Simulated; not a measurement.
# Mg15CO16 at 3 levels of theory: results, times and hardware

The system is a supercell of composition Mg15CO16. A run at the HSE06 level (32 atoms, 1×1×1 shifted k mesh) finished in 6.4 s, on one NVIDIA H100 GPU and 2 threads of an AMD EPYC 7R13 (Zen 3), building on an earlier run.

Cell: 32 atoms, edges of 7.369 Å, angles of 109.5°, 9.63 Å³ per atom. Single points with forces, run with an electronic-structure code. Settings: a 1×1×1 shifted k mesh; no spin polarisation. Hardware for each run: one NVIDIA H100 GPU and 2 threads of an AMD EPYC 7R13 (Zen 3).
- PBE (plane waves to 550 eV with PAW (an earlier set)): 1.8 s; gap 2.43 eV, largest force 0.006 eV/Å
- r²SCAN (plane waves to 500 eV with PAW (an earlier set)): 3.0 s; gap 2.99 eV, largest force 0.254 eV/Å
- HSE06 (plane waves to 420 eV with PAW (an earlier set); started from an earlier run; also populations and analysis of states): 6.4 s; gap 4.19 eV, largest force 0.873 eV/Å

No ratio to PBE is drawn for r²SCAN or HSE06, since the runs differ in settings.

Each time is the wall time of a single run on a shared host, where other jobs can slow it. Other jobs may have used the GPU too. The program was a development build of December 2026, and later builds may differ in speed. Gaps lie between the cell's highest filled and lowest empty level on the k mesh. The 1×1×1 mesh is coarse, and a denser one would cost more. Results belong to these settings; their convergence is not shown here.
